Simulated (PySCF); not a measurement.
# CNTl at 4 levels of theory: results, times and hardware

CNTl has 3 atoms, and is taken here as neutral and with spin multiplicity 1. A run at the PBE0 level (54 basis functions) took 1.4 s in PySCF, on 2 threads of an Arm Neoverse N1, building on an earlier run. Every run below took under ten seconds.

Neighbour distances: Tl–N 2.30 Å, C–N 1.19 Å. Single points with forces, run with PySCF 2.14.0. Settings: Tl def2-SVP with ECP60, N def2-SVP, C def2-SVP (54 functions); density fitting; started from an earlier run. Each run used 2 threads of an Arm Neoverse N1.

| Method | Energy (hartree) | HOMO–LUMO gap (eV) | Dipole (D) | Wall time |
| --- | --- | --- | --- | --- |
| BLYP | −265.25803 | 2.63 | 6.44 | 1.6 s |
| PBE | −265.21563 | 2.70 | 6.54 | 1.6 s |
| r²SCAN | −265.31407 | 3.34 | 6.71 | 2.1 s |
| PBE0 | −265.17593 | 4.85 | 6.79 | 1.4 s |

No ratio to PBE is drawn for r²SCAN or PBE0, because of a start from an earlier run.

The PBE0 run was launched with `OMP_NUM_THREADS=2 python run.py`.

Each time is the wall time of a single run on a host shared with other jobs, which makes it rough. The results hold for the settings shown, and need not be converged.
